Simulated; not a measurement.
# Timings for C3H10BGa: r²SCAN, CCSD(T) and more

C3H10BGa (SMILES B[CH](C)[GaH][CH3]) has 15 atoms, and is taken here as neutral and with spin multiplicity 1. A run at the CCSD(T)/def2-SVP level (138 basis functions) took 16 s, on 2 threads of an Intel Xeon 6975P-C (Granite Rapids). Every run below took under a minute.

Neighbour distances include: Ga–C 1.96 to 2.05 Å, C–C 1.52 Å, B–C 1.51 Å, Ga–H 1.58 Å. Single points, run with an electronic-structure code. Hardware for each run: 2 threads of an Intel Xeon 6975P-C (Granite Rapids).
- MP2 (def2-TZVPP, 312 functions; 13 frozen orbitals): 8.7 s; energy −2068.26118 hartree, correlation energy −0.87541 hartree
- CCSD(T) (def2-SVP, 138 functions; 13 frozen orbitals): 16 s; energy −2067.80314 hartree, correlation energy −0.82194 hartree

No ratio is drawn from the two times, since the runs differ in settings.

Another geometry was used too. Neighbour distances include: Ga–C 2.04 to 2.11 Å, C–C 1.53 Å, B–C 1.52 Å, Ga–H 1.61 Å. Single point, computed with an electronic-structure code. Settings: def2-SVP (138 functions); no search from other starts. r²SCAN-D4 took 1.8 s on 2 threads of an Intel Xeon 6975P-C (Granite Rapids). Result: energy −2069.55179 hartree, HOMO–LUMO gap 3.94 eV.

The CCSD(T)/def2-SVP run was launched with `dft run input.yaml --threads 2 --pin off --max-ram 5220MiB --events-out events.jsonl --progress --plain --runs-dir runs`.

Times are wall-clock times, each measured once on a shared host, where other jobs can slow it. The times of the program are those of a development build of December 2026. Unless noted, its times include a search for a lower state from other starts. The results hold for the settings shown, and need not be converged.
